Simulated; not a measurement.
# How long does CCSD(T) take for Au2Te?

Au2Te has 3 atoms, and is taken here with a charge of +1 and with spin multiplicity 4, which need not be its ground state. A run at the CCSD(T)/def2-SVP level (90 basis functions) needed 18 s, on 4 threads of an Arm Neoverse V2, building on an earlier run.

Neighbour distances: Au–Te 2.49 to 2.98 Å. Single points, computed with an electronic-structure code. Settings: unrestricted; no search from other starts; core potential; started from an earlier run. Each run used 4 threads of an Arm Neoverse V2.

| Method | Basis | Energy (hartree) | Correlation energy (hartree) | Wall time | Notes |
| --- | --- | --- | --- | --- | --- |
| LDA | def2-TZVP (130 functions) | −538.40967 | – | 1.0 s |  |
| PBE-D4 | def2-TZVP (130 functions) | −539.28316 | – | 2.1 s |  |
| B97M-V | def2-TZVP (130 functions) | −539.15922 | – | 9.0 s |  |
| r²SCAN-D4 | def2-TZVP (130 functions) | −539.41975 | – | 4.7 s |  |
| B3LYP-D4 | def2-TZVP (130 functions) | −539.38942 | – | 3.4 s |  |
| PBE0-D4 | def2-TZVP (130 functions) | −539.20093 | – | 3.4 s |  |
| r²SCANh-D4 | def2-TZVP (130 functions) | −539.35827 | – | 6.0 s |  |
| B2PLYP | def2-TZVP (130 functions) | −538.62462 | – | 4.7 s | 4 frozen orbitals |
| MP2 | def2-TZVP (130 functions) | −537.57986 | −1.23222 | 2.2 s | 4 frozen orbitals |
| RPA@PBE | def2-TZVP (130 functions) | −537.86933 | −1.59991 | 4.4 s | 4 frozen orbitals |
| CCSD(T) | def2-SVP (90 functions) | −537.07378 | −0.75205 | 18 s | 4 frozen orbitals |

No ratio to PBE-D4/def2-TZVP is drawn for the higher levels, because of different settings or a start from an earlier run.

The CCSD(T)/def2-SVP run was launched with `dft run in.yaml --threads 4 --pin off --events-out ev --progress --plain --max-ram 3916MiB`.

Each time is the wall time of a single run on a shared host, where other jobs can slow it. The times of the program are those of a development build of December 2026. The results hold for the settings shown, and need not be converged.
